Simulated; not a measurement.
# What r²SCAN and CCSD(T) cost for Si2NHClF

Si2NHClF (SMILES F[Si]1(Cl)N[Si]1) has 6 atoms, and is taken here as neutral and with spin multiplicity 1. A run at the CCSD(T)/def2-SVP level (87 basis functions) took 5.7 s, on 1 thread of an Intel Xeon 6975P-C (Granite Rapids). Every run below took under ten seconds.

Neighbour distances include: Si–Cl 2.07 Å, Si–Si 2.30 Å, Si–F 1.63 Å, Si–N 1.74 to 1.76 Å. Single points, computed with an electronic-structure code. Each run used 1 thread of an Intel Xeon 6975P-C (Granite Rapids).
- MP2 (def2-TZVPP, 202 functions; 17 frozen orbitals): 7.5 s; energy −1192.88983 hartree, correlation energy −0.84894 hartree
- CCSD(T) (def2-SVP, 87 functions; 17 frozen orbitals): 5.7 s; energy −1192.17388 hartree, correlation energy −0.70232 hartree

No cost ratio is given, since the runs differ in settings.

Another geometry was used too. Neighbour distances include: Si–Cl 2.04 Å, Si–Si 2.29 Å, Si–F 1.63 Å, Si–N 1.71 to 1.78 Å. Single point, computed with an electronic-structure code. Settings: def2-SVP (87 functions); no search from other starts. r²SCAN-D4 took 1.4 s on 1 thread of an Intel Xeon 6975P-C (Granite Rapids). Result: energy −1193.87597 hartree, HOMO–LUMO gap 2.80 eV.

The CCSD(T)/def2-SVP run was launched with `dft run input.yaml --threads 1 --pin off --max-ram 2610MiB --events-out events.jsonl --progress --plain --runs-dir runs`.

Times are wall-clock times, each measured once on a shared host, where other jobs can slow it. The program was a development build of December 2026, and later builds may differ in speed. Unless noted, its times include a search for a lower state from other starts. Results belong to these settings; their convergence is not shown here.
